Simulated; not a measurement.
BSiH4Cl: results and run times by method

BSiH4Cl has 7 atoms, and is taken here as neutral and with spin multiplicity 1. A run at the r²SCAN-D4/def2-SVP level (70 basis functions) finished in 2.1 s, on 1 thread of an Arm Neoverse V1. Every run below took under ten seconds.

Neighbour distances: Si–Cl 2.04 Å, Si–H 1.54 Å, B–H 1.18 Å. No bond of normal length joins BH3 and SiHCl, which come within 1.58 Å. Single points, run with an electronic-structure code. Each run used 1 thread of an Arm Neoverse V1.

Method     Basis                    Energy (hartree)  Wall time  Notes
r²SCAN-D4  def2-SVP (70 functions)  −776.55359        2.1 s      no search from other starts
HF         STO-3G (27 functions)    −766.83326        0.12 s

No cost ratio is given, since the runs differ in settings.

The r²SCAN-D4/def2-SVP run was launched with:
    dft run input.yaml --threads 1 --pin off --max-ram 2610MiB --events-out events.jsonl --progress --plain --runs-dir runs

Each time is the wall time of a single run on a host shared with other jobs, which makes it rough. The times of the program are those of a development build of December 2026. Unless noted, its times include a search for a lower state from other starts. Results belong to these settings; their convergence is not shown here.
